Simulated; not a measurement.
# BiO4 at 2 levels of theory: results, times and hardware

The system is a crystal of composition BiO4. A run at the r²SCAN level (5 atoms, 10×10×10 k mesh) needed 9.7 s, on 1 thread of an Intel Xeon 6975P-C (Granite Rapids). Every run below took under a minute.

Cell: 5 atoms, space group I4/mmm, edges of 4.905 Å, angles of 128.5°, 128.5° and 75.8°, 14.06 Å³ per atom. Single points with forces and stress, run with an electronic-structure code. Settings: a 10×10×10 k mesh; no spin polarisation. Each run used 1 thread of an Intel Xeon 6975P-C (Granite Rapids).
- PBE (plane waves to 420 eV with PAW; also bands on a path, DOS, Bader charges, populations and fields on a grid): 41 s; no gap, pressure 0.0 GPa, largest force 0.000 eV/Å
- r²SCAN (plane waves to 500 eV with PAW): 9.7 s; no gap, pressure −4.6 GPa, largest force 0.083 eV/Å

No ratio is drawn from the two times, since the runs differ in settings.

The r²SCAN run was launched with `dft run input.yaml --threads 1 --pin off --max-ram 2560MiB --backend cpu --events-out ev --progress --plain --runs-dir out`.

Times are wall-clock times, each measured once on a shared host, where other jobs can slow it. The times of the program are those of a development build of December 2026. The results hold for the settings shown, and need not be converged.
